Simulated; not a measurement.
# The cost of calculations on SnH4OCl

SnH4OCl has 7 atoms, and is taken here as neutral and with spin multiplicity 2. A geometry optimisation at the B3LYP/def2-SVP level (78 basis functions) took 4.3 min, on 2 threads of an Intel Xeon Platinum 8488C (Sapphire Rapids). Every run below took under five minutes.

Neighbour distances at the start: Sn–Cl 2.40 Å, Sn–H 1.71 to 1.72 Å, O–H 0.98 Å. No bond of normal length joins SnH3Cl and HO, which come within 2.69 Å. Geometry optimisation, run with an electronic-structure code. Settings: def2-SVP (78 functions); unrestricted; core potential. B3LYP took 4.3 min on 2 threads of an Intel Xeon Platinum 8488C (Sapphire Rapids). Result: energy −751.93339 hartree, dipole 1.93 D.

Neighbour distances at the start: Sn–Cl 2.41 Å, Sn–H 1.72 to 1.73 Å, O–H 1.00 Å. No bond of normal length joins SnH3Cl and HO, which come within 2.75 Å. Geometry optimisation, computed with an electronic-structure code. Settings: def2-SVP (78 functions); unrestricted; core potential. PBE took 14 s on 2 threads of an Intel Xeon Platinum 8488C (Sapphire Rapids). Result: energy −751.56850 hartree, dipole 1.96 D.

The B3LYP run was launched with `dft run input.yaml --threads 2 --pin off --max-ram 3072MiB --backend cpu --events-out ev --progress --plain --runs-dir out`.

Times are wall-clock times, each measured once on a shared host, where other jobs can slow it. The program was a development build of December 2026, and later builds may differ in speed. Unless noted, its times include a search for a lower state from other starts. Results belong to these settings; their convergence is not shown here.
